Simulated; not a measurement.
Timings for C2H10N2Si: PBE, CCSD(T) and more

C2H10N2Si (SMILES CC(N)N[SiH3]) has 15 atoms, and is taken here as neutral and with spin multiplicity 1. A run at the CCSD(T)/def2-TZVPP level (306 basis functions) took 18 min, on 4 threads of an Arm Neoverse V1.

Neighbour distances include: Si–N 1.72 Å, C–N 1.45 to 1.46 Å, C–C 1.52 Å, Si–H 1.49 to 1.50 Å. Single points, run with an electronic-structure code. Each run used 4 threads of an Arm Neoverse V1.

Method     Basis                       Energy (hartree)  Correlation energy (hartree)  HOMO–LUMO gap (eV)  Dipole (D)  Wall time  Notes
PBE-D4     def2-TZVPP (306 functions)  −480.93101        –                             4.94                1.38        3.6 s      also forces
r²SCAN-D4  def2-TZVPP (306 functions)  −481.18767        –                             5.71                1.41        7.0 s      also forces
PBE0-D4    def2-TZVPP (306 functions)  −480.98430        –                             7.15                –           4.0 s
ωB97M-V    def2-TZVPP (306 functions)  −481.20718        –                             11.03               1.40        16 s       also forces
ωB97X-V    def2-TZVPP (306 functions)  −481.22607        –                             11.49               –           11 s
B2PLYP     def2-TZVPP (306 functions)  −481.03839        –                             –                   –           8.5 s      9 frozen orbitals
MP2        def2-QZVPP (598 functions)  −480.48133        −0.97042                      –                   –           43 s       9 frozen orbitals
CCSD(T)    def2-TZVPP (306 functions)  −480.49201        −0.99977                      –                   –           18 min     9 frozen orbitals

At the same numerical settings on the same kind of machine, r²SCAN-D4/def2-TZVPP took about 2.0 times as long as PBE-D4/def2-TZVPP, and ωB97M-V/def2-TZVPP about 4.5 times. No ratio to PBE-D4/def2-TZVPP is drawn for the other higher levels, since the runs differ in settings.

The CCSD(T)/def2-TZVPP run was launched with:
    dft run in.yaml --threads 4 --pin off --events-out ev --progress --plain --max-ram 10444MiB

Each time is the wall time of a single run on a shared host, where other jobs can slow it. The times of the program are those of a development build of December 2026. Unless noted, its times include a search for a lower state from other starts. The results hold for the settings shown, and need not be converged.
